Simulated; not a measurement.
# The cost of calculations on CH2ClFOTe

CH2ClFOTe (SMILES OC(F)(Cl)[TeH]) has 7 atoms, and is taken here as neutral and with spin multiplicity 1. A run at the CCSD(T)/def2-TZVPP level (213 basis functions) took 35 s, on 4 threads of an Intel Xeon 6975P-C (Granite Rapids). Every run below took under a minute.

Neighbour distances include: C–Te 2.20 Å, C–Cl 1.76 Å, C–F 1.36 Å, C–O 1.36 Å. Single points, run with an electronic-structure code. Settings: core potential. Hardware for each run: 4 threads of an Intel Xeon 6975P-C (Granite Rapids).

| Method | Basis | Energy (hartree) | Correlation energy (hartree) | HOMO–LUMO gap (eV) | Dipole (D) | Wall time | Notes |
| --- | --- | --- | --- | --- | --- | --- | --- |
| BLYP-D4 | def2-TZVPP (213 functions) | −942.61667 | – | 3.17 | – | 0.90 s |  |
| revPBE-D4 | def2-TZVPP (213 functions) | −942.60273 | – | 3.28 | – | 0.90 s |  |
| B97M-V | def2-TZVPP (213 functions) | −942.49857 | – | 3.68 | – | 2.9 s |  |
| r²SCAN-D4 | def2-TZVPP (213 functions) | −942.66770 | – | – | 1.90 | 2.1 s | also forces |
| HSE06-D4 | def2-TZVPP (213 functions) | −942.31658 | – | 4.39 | – | 1.6 s |  |
| PBE0-D4 | def2-TZVPP (213 functions) | −942.33540 | – | 5.16 | – | 1.3 s |  |
| r²SCANh-D4 | def2-TZVPP (213 functions) | −942.64097 | – | 4.34 | – | 2.2 s |  |
| PBE-QIDH | def2-TZVPP (213 functions) | −942.05172 | – | – | – | 2.5 s | 12 frozen orbitals |
| MP2 | def2-QZVPP (383 functions) | −941.47631 | −1.54544 | – | – | 8.0 s | 12 frozen orbitals |
| RPA@PBE | def2-TZVPP (213 functions) | −941.73425 | −1.89497 | – | – | 2.6 s | 12 frozen orbitals |
| CCSD(T) | def2-TZVPP (213 functions) | −941.25984 | −1.35309 | – | – | 35 s | 12 frozen orbitals |

On like hardware and at like settings, PBE-QIDH/def2-TZVPP took about 0.88 times as long as B97M-V/def2-TZVPP, RPA@PBE/def2-TZVPP about 0.90 times and CCSD(T)/def2-TZVPP about 12 times. A ratio under one can come from fewer iterations or a quieter host. No ratio to B97M-V/def2-TZVPP is drawn for MP2/def2-QZVPP, since the runs differ in settings.

The CCSD(T)/def2-TZVPP run was launched with `dft run in.yaml --threads 4 --pin off --events-out ev --progress --plain --max-ram 10444MiB`.

Times are wall-clock times, each measured once on a host shared with other jobs, which makes it rough. The program was a development build of December 2026, and later builds may differ in speed. Unless noted, its times include a search for a lower state from other starts. The results hold for the settings shown, and need not be converged.
